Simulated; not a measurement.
# The cost of calculations on CH5BF

CH5BF (SMILES C[BH2-]F) has 8 atoms, and is taken here with a charge of −1 and with spin multiplicity 3, which need not be its ground state. A run at the CCSD(T)/def2-SVPD level (103 basis functions) finished in 24 s, on 2 threads of an Arm Neoverse V2.

Neighbour distances: B–F 1.37 Å, B–C 1.57 Å, C–H 1.10 to 1.11 Å, B–H 1.28 Å. Single points, run with an electronic-structure code. Settings: unrestricted. Hardware for each run: 2 threads of an Arm Neoverse V2.

| Method | Basis | Energy (hartree) | Correlation energy (hartree) | Wall time | Notes |
| --- | --- | --- | --- | --- | --- |
| MP2 | def2-TZVPPD (199 functions) | −165.44536 | −0.55847 | 11 s | 3 frozen orbitals |
| CCSD(T) | def2-SVPD (103 functions) | −165.17705 | −0.51010 | 24 s | 3 frozen orbitals |

No cost ratio is given, since the runs differ in settings.

Another geometry was used too. Neighbour distances: B–F 1.48 Å, B–C 1.63 Å, C–H 1.11 Å, B–H 1.26 Å. Single point, run with an electronic-structure code. Settings: def2-TZVPD (159 functions); unrestricted. PBE0 took 20 s on 2 threads of an Arm Neoverse V2. Result: energy −165.58789 hartree.

The CCSD(T)/def2-SVPD run was launched with `dft run input.yaml --threads 2 --pin off --max-ram 4350MiB --events-out events.jsonl --progress --plain --runs-dir runs`.

Times are wall-clock times, each measured once on a host shared with other jobs, which makes it rough. The program was a development build of December 2026, and later builds may differ in speed. Unless noted, its times include a search for a lower state from other starts. Results belong to these settings; their convergence is not shown here.
